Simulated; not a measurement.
What PBE and RPA@PBE cost for Na4H5

Na4H5 has 9 atoms, and is taken here with a charge of −1 and with spin multiplicity 5, which need not be its ground state. A run at the RPA@PBE/def2-TZVPD level (185 basis functions) took 14 s, on 4 threads of an Intel Xeon at 2.5 GHz, building on an earlier run. Every run below took under a minute.

No bond of normal length joins its 9 pieces, which come within 0.89 Å. Single points, computed with an electronic-structure code. Settings: def2-TZVPD (185 functions); unrestricted; no search from other starts; started from an earlier run. Hardware for each run: 4 threads of an Intel Xeon at 2.5 GHz.

Method      Energy (hartree)  Correlation energy (hartree)  Wall time  Notes
LDA         −648.62031        –                             4.3 s
PBE-D4      −651.69678        –                             8.5 s
r²SCAN-D4   −651.96934        –                             16 s
PBE0-D4     −651.74418        –                             13 s
r²SCAN0-D4  −651.94340        –                             20 s
ωB97X-V     −651.91552        –                             34 s
PBE-QIDH    −651.50562        –                             17 s       4 frozen orbitals
RPA@PBE     −651.45905        −1.25958                      14 s       4 frozen orbitals

No ratio to PBE-D4 is drawn for the higher levels, because of a start from an earlier run. The highest filled level lies above zero in at least one run, where the extra charge is then held only by the finite basis.

The RPA@PBE run was launched with:
    dft run in.yaml --threads 4 --pin off --events-out ev --progress --plain --max-ram 3916MiB

Each time is the wall time of a single run on a shared host, where other jobs can slow it. The program was a development build of December 2026, and later builds may differ in speed. The results hold for the settings shown, and need not be converged.
